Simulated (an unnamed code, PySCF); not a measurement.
# Timings for C2H6Zn: PBE, CCSD(T) and more

C2H6Zn has 9 atoms, and is taken here as neutral and with spin multiplicity 1. A run at the CCSD(T)/def2-QZVPP level (387 basis functions) took 25 s in the unnamed code, on one NVIDIA H100 GPU and 2 threads of an AMD EPYC 7R13 (Zen 3).

Neighbour distances: Zn–C 1.95 Å, C–H 1.10 Å. Single points, computed with the unnamed code.

| Method | Basis | Energy (hartree) | Wall time | Hardware | Notes |
| --- | --- | --- | --- | --- | --- |
| PBE-D4 | def2-TZVPP | −1858.86045 | 0.42 s | 8 threads, AMD EPYC 9R45 (Zen 5) | also forces |
| r²SCAN-D4 | def2-TZVPP | −1859.17580 | 0.65 s | 8 threads, AMD EPYC 9R45 (Zen 5) | also forces |
| B3LYP-D4 | def2-TZVPP | −1859.30918 | 0.66 s | 8 threads, AMD EPYC 9R45 (Zen 5) | also forces |
| PBE0-D4 | def2-TZVPP | −1858.89264 | 0.64 s | 8 threads, AMD EPYC 9R45 (Zen 5) | also forces |
| ωB97M-V | def2-TZVPP | −1859.08637 | 1.4 s | 8 threads, AMD EPYC 9R45 (Zen 5) | also forces |
| PBE-QIDH | def2-TZVPP | −1858.74946 | 1.8 s | 1 × NVIDIA H100 + 2 threads, AMD EPYC 7R13 (Zen 3) |  |
| MP2 | def2-TZVPP | −1858.25812 | 1.8 s | 1 × NVIDIA H100 + 2 threads, AMD EPYC 7R13 (Zen 3) |  |
| CCSD(T) | def2-TZVPP | −1858.23472 | 5.4 s | 1 × NVIDIA H100 + 2 threads, AMD EPYC 7R13 (Zen 3) |  |
| CCSD(T) | def2-QZVPP (387 functions) | −1858.35070 | 25 s | 1 × NVIDIA H100 + 2 threads, AMD EPYC 7R13 (Zen 3) |  |

No ratio to PBE-D4/def2-TZVPP is drawn for the higher levels, because of different hardware or settings or a very short run.

Neighbour distances at the start: Zn–C 1.94 Å, C–H 1.10 Å. Geometry optimisations, computed with the unnamed code. Settings: def2-TZVPP. Each one ran with 6 threads of an Arm Neoverse N1.

| Method | Energy (hartree) | Correlation energy (hartree) | Wall time | Notes |
| --- | --- | --- | --- | --- |
| PBE | −1858.85640 | – | 11 s |  |
| r²SCAN | −1859.17523 | – | 22 s |  |
| HF | −1857.04269 | – | 14 s |  |
| B3LYP | −1859.30302 | – | 26 s |  |
| MP2 | −1858.25916 | −1.21944 | 54 s | 7 frozen orbitals |
| CCSD(T) | −1858.23505 | −1.19379 | 95 min | 7 frozen orbitals |

No ratio to PBE is drawn for the higher levels, because of possibly different numbers of steps. Some correlated runs don't start from the lowest Hartree–Fock determinant.

Another geometry was used too. Neighbour distances: Zn–C 1.94 Å, C–H 1.09 Å. Single points, run with the unnamed code. Settings: def2-TZVPP. Each one ran with 8 threads of an Arm Neoverse V1.

| Method | Energy (hartree) | Correlation energy (hartree) | Wall time | Notes |
| --- | --- | --- | --- | --- |
| PBE-D4 | −1858.86037 | – | 0.80 s |  |
| RPA@PBE | −1858.27148 | −1.28506 | 2.1 s | 11 frozen orbitals |

No cost ratio is given, because of a very short run.

Neighbour distances: Zn–C 1.94 Å, C–H 1.09 Å. Single points, run with PySCF 2.14.0.

| Method | Basis | Energy (hartree) | Correlation energy (hartree) | HOMO–LUMO gap (eV) | Hardware | Notes |
| --- | --- | --- | --- | --- | --- | --- |
| PBE | cc-pVDZ (101 functions) | −1858.85903 | – | 5.42 | 1 thread, Intel Xeon at 2.7 GHz |  |
| r²SCAN | cc-pVDZ (101 functions) | −1859.18148 | – | 6.01 | 1 thread, Intel Xeon at 2.7 GHz |  |
| B3LYP | cc-pVDZ (101 functions) | −1859.30360 | – | 6.76 | 1 thread, Intel Xeon at 2.7 GHz |  |
| B2PLYP | cc-pVDZ (101 functions) | −1858.90919 | – | – | 1 thread, Arm Neoverse V1 | 7 frozen orbitals |
| MP2 | def2-TZVP (146 functions) | −1858.07534 | −1.03689 | – | 1 thread, Intel Xeon at 2.5 GHz (Skylake/Cascade Lake) | 7 frozen orbitals; also forces |
| CCSD(T) | cc-pVDZ (101 functions) | −1857.98616 | −0.93353 | – | 1 thread, Intel Xeon at 2.7 GHz | 7 frozen orbitals |

The CCSD(T)/cc-pVDZ run was launched with `OMP_NUM_THREADS=1 python calc.py`.

Times are wall-clock times, each measured once on a host shared with other jobs, which makes it rough. Other jobs may have used the GPU too. The times of the unnamed code are those of a development build of December 2026. Unless noted, its times include a search for a lower state from other starts. The results hold for the settings shown, and need not be converged.
